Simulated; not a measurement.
# Timings for Sn5S10: PBE and r²SCAN

The system is a slab of composition Sn5S10. A run at the r²SCAN level (15 atoms, 9×9×1 k mesh) finished in 57 s, on 2 threads of an Arm Neoverse V2. Every run below took under a minute.

Cell: 15 atoms, edges of 3.669, 3.669 and 41.263 Å, angles of 90°, 90° and 120°. Single points with forces and stress, computed with an electronic-structure code. Settings: a 9×9×1 k mesh; no spin polarisation. Each run used 2 threads of an Arm Neoverse V2.

| Method | Basis | Gap (eV) | Largest force (eV/Å) | Wall time |
| --- | --- | --- | --- | --- |
| PBE-D3(BJ) | PAW, 420 eV | 1.26 | 0.038 | 25 s |
| r²SCAN | PAW, 500 eV | 1.55 | 0.303 | 57 s |

No ratio is drawn from the two times, since the runs differ in settings.

The r²SCAN run was launched with `dft run input.yaml --threads 2 --pin off --max-ram 5120MiB --backend cpu --events-out ev --progress --plain --runs-dir out`.

Times are wall-clock times, each measured once on a shared host, where other jobs can slow it. The times of the program are those of a development build of December 2026. Gaps lie between the cell's highest filled and lowest empty level on the k mesh. The results hold for the settings shown, and need not be converged.
